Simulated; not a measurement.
# The cost of calculations on C2H5GaO

C2H5GaO (SMILES [GaH2][CH]1CO1) has 9 atoms, and is taken here as neutral and with spin multiplicity 1. A run at the CCSD(T)/def2-TZVPP level (211 basis functions) finished in 2.0 min, on 2 threads of an Arm Neoverse V2. Every run below took under five minutes.

Neighbour distances include: Ga–C 1.97 Å, C–O 1.40 to 1.44 Å, C–C 1.48 Å, Ga–H 1.57 Å. Single points, run with an electronic-structure code. Each one ran with 2 threads of an Arm Neoverse V2.

| Method | Basis | Energy (hartree) | Correlation energy (hartree) | HOMO–LUMO gap (eV) | Dipole (D) | Wall time | Notes |
| --- | --- | --- | --- | --- | --- | --- | --- |
| BLYP-D4 | def2-TZVPP (211 functions) | −2079.31219 | – | 3.32 | – | 2.2 s |  |
| revPBE-D4 | def2-TZVPP (211 functions) | −2079.11757 | – | 3.44 | – | 2.2 s |  |
| B97M-V | def2-TZVPP (211 functions) | −2078.89617 | – | 3.86 | – | 9.5 s |  |
| r²SCAN-D4 | def2-TZVPP (211 functions) | −2079.18739 | – | 3.94 | 1.59 | 5.5 s | also forces |
| HSE06-D4 | def2-TZVPP (211 functions) | −2078.84822 | – | 4.88 | – | 3.8 s |  |
| PBE0-D4 | def2-TZVPP (211 functions) | −2078.85735 | – | 5.65 | – | 3.3 s |  |
| r²SCANh-D4 | def2-TZVPP (211 functions) | −2079.16788 | – | 4.77 | – | 6.0 s |  |
| B2PLYP | def2-TZVPP (211 functions) | −2078.79283 | – | – | – | 6.0 s | 12 frozen orbitals |
| MP2 | def2-QZVPP (410 functions) | −2077.87278 | −1.08740 | – | – | 22 s | 12 frozen orbitals |
| RPA@PBE | def2-TZVPP (211 functions) | −2077.94983 | −1.27501 | – | – | 5.5 s | 12 frozen orbitals |
| CCSD(T) | def2-TZVPP (211 functions) | −2077.59123 | −0.85355 | – | – | 2.0 min | 12 frozen orbitals |

With matching settings and hardware, B2PLYP/def2-TZVPP took about 2.7 times as long as BLYP-D4/def2-TZVPP, RPA@PBE/def2-TZVPP about 2.5 times and CCSD(T)/def2-TZVPP about 55 times. No ratio to BLYP-D4/def2-TZVPP is drawn for r²SCAN-D4/def2-TZVPP or MP2/def2-QZVPP, since the runs differ in settings.

The CCSD(T)/def2-TZVPP run was launched with `dft run in.yaml --threads 2 --pin off --events-out ev --progress --plain --max-ram 4352MiB`.

Each time is the wall time of a single run on a shared host, where other jobs can slow it. The program was a development build of December 2026, and later builds may differ in speed. Unless noted, its times include a search for a lower state from other starts. The results hold for the settings shown, and need not be converged.
